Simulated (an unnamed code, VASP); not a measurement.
# C24 at 3 levels of theory: results, times and hardware

The system is a slab of composition C24. A run at the HSE06 level (24 atoms, 4×2×1 k mesh) finished in 19 min in VASP, on one NVIDIA H100 GPU and 4 MPI ranks on an AMD EPYC 7R13 (Zen 3).

Cell: 24 atoms, edges of 2.522, 5.045 and 22.809 Å, angles of 90°. Single points with forces and stress, run with VASP 6.6.1. Settings: plane waves to 520 eV with PAW (C); no spin polarisation.

| Method | k mesh | Largest force (eV/Å) | Wall time | Hardware | Notes |
| --- | --- | --- | --- | --- | --- |
| PBE | 8×4×1 | 0.075 | 9.6 min | 1 MPI rank, Intel Xeon (Emerald Rapids) |  |
| HSE06 | 4×2×1 | 0.655 | 19 min | 1 × NVIDIA H100 + 4 MPI ranks, AMD EPYC 7R13 (Zen 3) | PRECFOCK = Fast |

No ratio is drawn from the two times, since the runs differ in hardware and settings. The time of HSE06 includes a first step with PBE, which took 4.9 min. A busy host probably lengthened the run of HSE06.

The starting cell is the same as above. Relaxation of the atoms, run with the unnamed code. Settings: plane waves to 500 eV with PAW; an 8×4×1 k mesh; no spin polarisation. r²SCAN result: gap 1.46 eV.

Each step of the HSE06 run was launched with `mpirun -np 4 vasp_std > vasp.out`.

Times are wall-clock times, each measured once on a host shared with other jobs, which makes it rough. Other jobs may have used the GPU too. The unnamed code was a development build of December 2026. Gaps lie between the cell's highest filled and lowest empty level on the k mesh. The results hold for the settings shown, and need not be converged.
